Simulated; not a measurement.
# Ti2Si22O48 at 4 levels of theory: results, times and hardware

The system is a supercell of composition Ti2Si22O48. A run at the HSE06 level (72 atoms, 1×1×1 k mesh) took 23 s, on one NVIDIA H100 GPU and 4 threads of an AMD EPYC 7R13 (Zen 3). Every run below took under a minute.

Cell: 72 atoms, edges of 9.902, 9.902 and 10.886 Å, angles of 90°, 90° and 120°, 12.84 Å³ per atom. Single points with forces, populations and analysis of states, run with an electronic-structure code. Settings: no spin polarisation.
- PBE (plane waves to 420 eV with PAW; 1×1×1 shifted mesh; symmetry off): 3.2 s on one NVIDIA H100 GPU and 4 threads of an AMD EPYC 7R13 (Zen 3); gap 4.74 eV, largest force 0.200 eV/Å
- r²SCAN (plane waves to 500 eV with PAW; 1×1×1 shifted mesh; symmetry off): 15 s on one NVIDIA H100 GPU and 2 threads of an AMD EPYC 7R13 (Zen 3); gap 5.22 eV, largest force 0.343 eV/Å
- HSE06 (plane waves to 420 eV with PAW; 1×1×1 mesh): 23 s on one NVIDIA H100 GPU and 4 threads of an AMD EPYC 7R13 (Zen 3); gap 6.62 eV, largest force 0.316 eV/Å
- PBE0 (plane waves to 420 eV with PAW; 1×1×1 shifted mesh; symmetry off): 20 s on one NVIDIA H100 GPU and 4 threads of an AMD EPYC 7R13 (Zen 3); gap 7.42 eV, largest force 0.322 eV/Å

No ratio to PBE is drawn for r²SCAN, HSE06 or PBE0, because of different hardware or settings or a GPU on a shared host. From PBE to PBE0 the gap goes from 4.74 to 7.42 eV.

The HSE06 run was launched with `dft run in.yaml --threads 4 --pin off --max-ram 42750MiB --runs-dir r --events-out ev --progress --plain --backend cuda --devices 0, --max-vram 37GiB`.

Each time is the wall time of a single run on a host shared with other jobs, which makes it rough. Other jobs may have used the GPU too. The times of the program are those of a development build of December 2026. Gaps lie between the cell's highest filled and lowest empty level on the k mesh. The 1×1×1 mesh is coarse, and a denser one would cost more. The results hold for the settings shown, and need not be converged.
